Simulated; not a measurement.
# What PBE and PBE0 cost for Li7H8

Li7H8 has 15 atoms, and is taken here as neutral and with spin multiplicity 2. A run at the PBE0-D4/def2-TZVPD level (191 basis functions) took 4.0 s, on 4 threads of an Arm Neoverse V2, building on an earlier run. Every run below took under ten seconds.

Neighbour distances: Li–Li 2.50 to 2.56 Å, Li–H 1.77 to 1.97 Å. Single points, computed with an electronic-structure code. Settings: def2-TZVPD (191 functions); unrestricted; no search from other starts; started from an earlier run. Each one ran with 4 threads of an Arm Neoverse V2.
- PBE-D4: 3.4 s; energy −57.26149 hartree
- r²SCAN-D4: 6.5 s; energy −57.39709 hartree
- PBE0-D4: 4.0 s; energy −57.28477 hartree

No ratio to PBE-D4 is drawn for r²SCAN-D4 or PBE0-D4, because of a start from an earlier run.

The PBE0-D4 run was launched with `dft run in.yaml --threads 4 --pin off --events-out ev --progress --plain --max-ram 3916MiB`.

Times are wall-clock times, each measured once on a host shared with other jobs, which makes it rough. The program was a development build of December 2026, and later builds may differ in speed. The results hold for the settings shown, and need not be converged.
